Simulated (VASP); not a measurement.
# CaPt2S2: results and run times by method

The system is a crystal of composition CaPt2S2. A run at the HSE06 level (5 atoms, 3×3×2 k mesh) finished in 11 min in VASP, with 1 MPI rank on an AMD EPYC (Zen 5).

Cell: 5 atoms, space group P-3m1, edges of 3.946, 3.946 and 6.533 Å, angles of 90°, 90° and 60°, 17.62 Å³ per atom. Single points with forces and stress, computed with VASP 6.6.1. Settings: no spin polarisation. Each run used 1 MPI rank on an AMD EPYC (Zen 5).

| Method | Basis | k mesh | Gap (eV) | Pressure (GPa) | Largest force (eV/Å) | Wall time | Notes |
| --- | --- | --- | --- | --- | --- | --- | --- |
| PBE | PAW (Ca_sv, Pt, S), 500 eV | 10×10×5 | none | 8.5 | 1.202 | 3.8 min |  |
| HSE06 | PAW (Ca_sv, Pt, S), 400 eV | 3×3×2 | none | 4.7 | 1.126 | 11 min | also fields on a grid |

No cost ratio is given, since the runs differ in settings. The forces show that the atoms are well away from equilibrium. The time of HSE06 includes a first step with PBE, which took 13 s.

Each step of the HSE06 run was launched with `mpirun -np 1 vasp_std > vasp.out`.

Each time is the wall time of a single run on a host shared with other jobs, which makes it rough. The 3×3×2 mesh is coarse, and a denser one would cost more. The results hold for the settings shown, and need not be converged.
